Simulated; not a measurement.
# C3H3F2Li at 2 levels of theory: results, times and hardware

C3H3F2Li has 9 atoms, and is taken here as neutral and with spin multiplicity 1. A run at the r²SCAN-D4/def2-SVP level (94 basis functions) finished in 2.1 s, on 2 threads of an Arm Neoverse V1. Every run below took under ten seconds.

Neighbour distances include: C–F 1.42 Å, C–C 1.48 Å, Li–F 1.97 to 1.98 Å, Li–C 1.98 to 2.30 Å. Single points, computed with an electronic-structure code. Hardware for each run: 2 threads of an Arm Neoverse V1.

| Method | Basis | Energy (hartree) | Wall time | Notes |
| --- | --- | --- | --- | --- |
| r²SCAN-D4 | def2-SVP (94 functions) | −322.88333 | 2.1 s | no search from other starts |
| HF | STO-3G (33 functions) | −317.36081 | 0.14 s |  |

No ratio is drawn from the two times, since the runs differ in settings.

The r²SCAN-D4/def2-SVP run was launched with `dft run input.yaml --threads 2 --pin off --max-ram 4350MiB --events-out events.jsonl --progress --plain --runs-dir runs`.

Times are wall-clock times, each measured once on a host shared with other jobs, which makes it rough. The program was a development build of December 2026, and later builds may differ in speed. Unless noted, its times include a search for a lower state from other starts. The results hold for the settings shown, and need not be converged.
